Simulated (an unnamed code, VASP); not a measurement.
# Timings for S: PBE, r²SCAN and more

The system is a periodic cell of composition S. A relaxation of cell and atoms at the r²SCAN level (32 atoms, 4×4×4 k mesh) finished in 8.1 min in the unnamed code, on 8 threads of an Arm Neoverse V1.

Starting cell: 32 atoms, space group Fddd, edges of 13.741, 13.233 and 8.183 Å, angles of 75.8°, 69° and 35.3°, 24.96 Å³ per atom. Relaxations of cell and atoms, run with the unnamed code. Settings: a 4×4×4 k mesh; no spin polarisation. Each run used 8 threads of an Arm Neoverse V1.

| Method | Basis | Relaxed volume (Å³/atom) | Gap (eV) | Wall time |
| --- | --- | --- | --- | --- |
| PBE | PAW, 420 eV | 37.00 | 2.66 | 15 min |
| PBEsol | PAW, 420 eV | 26.11 | 2.00 | 4.0 min |
| r²SCAN | PAW, 500 eV | 27.77 | 2.48 | 8.1 min |

No ratio to PBE is drawn for r²SCAN, since the runs differ in settings.

Another cell: 32 atoms, space group Fddd, edges of 14.017, 13.452 and 8.560 Å, angles of 75.5°, 68.3° and 36.2°, 27.60 Å³ per atom. Single point with forces and stress, computed with VASP 6.6.1. Settings: plane waves to 520 eV with PAW (S); a 4×4×4 k mesh; no spin polarisation. r²SCAN result: gap 2.52 eV, pressure −0.4 GPa, largest force 0.104 eV/Å.

The r²SCAN (unnamed code) run was launched with `dft run input.yaml --threads 8 --pin off --max-ram 22528MiB --backend cpu --events-out ev --progress --plain --runs-dir out`.

Each time is the wall time of a single run on a shared host, where other jobs can slow it. The times of the unnamed code are those of a development build of December 2026. Gaps are read on the k mesh, which can miss the band edges. The results hold for the settings shown, and need not be converged.
